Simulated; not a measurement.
Timings for SnHOF: PBE, CCSD(T) and more

SnHOF has 4 atoms, and is taken here with a charge of +1 and with spin multiplicity 2. A run at the CCSD(T)/def2-TZVPP level (126 basis functions) finished in 43 s, on 4 threads of an Arm Neoverse V2.

Neighbour distances: Sn–F 1.93 Å, Sn–O 1.97 Å, O–H 0.96 Å. Single points, computed with an electronic-structure code. Settings: unrestricted; core potential. Each one ran with 4 threads of an Arm Neoverse V2.

Method     Basis                       Energy (hartree)  Correlation energy (hartree)  Wall time  Notes
PBE-D4     def2-TZVPP (126 functions)  −389.59230        –                             1.9 s
r²SCAN-D4  def2-TZVPP (126 functions)  −389.76022        –                             3.1 s
B3LYP-D4   def2-TZVPP (126 functions)  −389.82992        –                             1.6 s
PBE0-D4    def2-TZVPP (126 functions)  −389.58251        –                             1.7 s
ωB97M-V    def2-TZVPP (126 functions)  −389.65639        –                             6.5 s
B2PLYP     def2-TZVPP (126 functions)  −389.44507        –                             3.8 s      6 frozen orbitals
MP2        def2-QZVPP (226 functions)  −389.06067        −1.00781                      16 s       6 frozen orbitals
CCSD(T)    def2-TZVPP (126 functions)  −388.82676        −0.78583                      43 s       6 frozen orbitals

No ratio to PBE-D4/def2-TZVPP is drawn for the higher levels, because of different settings or searches for a lower state.

The CCSD(T)/def2-TZVPP run was launched with:
    dft run in.yaml --threads 4 --pin off --events-out ev --progress --plain --max-ram 10444MiB

Each time is the wall time of a single run on a host shared with other jobs, which makes it rough. The program was a development build of December 2026, and later builds may differ in speed. Unless noted, its times include a search for a lower state from other starts. Results belong to these settings; their convergence is not shown here.
